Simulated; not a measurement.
# Timings for In32SnP31: PBEsol and HSE06

The system is a supercell of composition In32SnP31 with a charge of −1 per cell. A run at the HSE06 level (64 atoms, 1×1×1 shifted k mesh) needed 44 s, on one NVIDIA GB300 GPU and 8 threads of an Arm Neoverse V2. Every run below took under a minute.

Cell: 64 atoms, edges of 11.756 Å, angles of 90°, 25.39 Å³ per atom. Single point with forces, populations and analysis of states, run with an electronic-structure code. Settings: plane waves to 420 eV with PAW; a 1×1×1 shifted k mesh; no spin polarisation; symmetry off. HSE06 took 44 s on one NVIDIA GB300 GPU and 8 threads of an Arm Neoverse V2. Result: gap 2.12 eV, largest force 0.038 eV/Å.

Starting cell: 64 atoms, edges of 11.756 Å, angles of 90°, 25.39 Å³ per atom. Its atoms' positions may differ from those above. Relaxation of the atoms, run with an electronic-structure code. Further output: populations. Settings: plane waves to 420 eV with PAW; a 1×1×1 shifted k mesh; no spin polarisation; symmetry off. PBEsol took 8.5 s on one NVIDIA GB300 GPU and 8 threads of an Arm Neoverse V2. Result: gap 1.30 eV.

The HSE06 run was launched with `dft run in.yaml --threads 8 --pin off --max-ram 118750MiB --runs-dir r --events-out ev --progress --plain --backend cuda --devices 0,`.

Times are wall-clock times, each measured once on a shared host, where other jobs can slow it. Other jobs may have used the GPU too. The times of the program are those of a development build of December 2026. Gaps lie between the cell's highest filled and lowest empty level on the k mesh. Results belong to these settings; their convergence is not shown here.
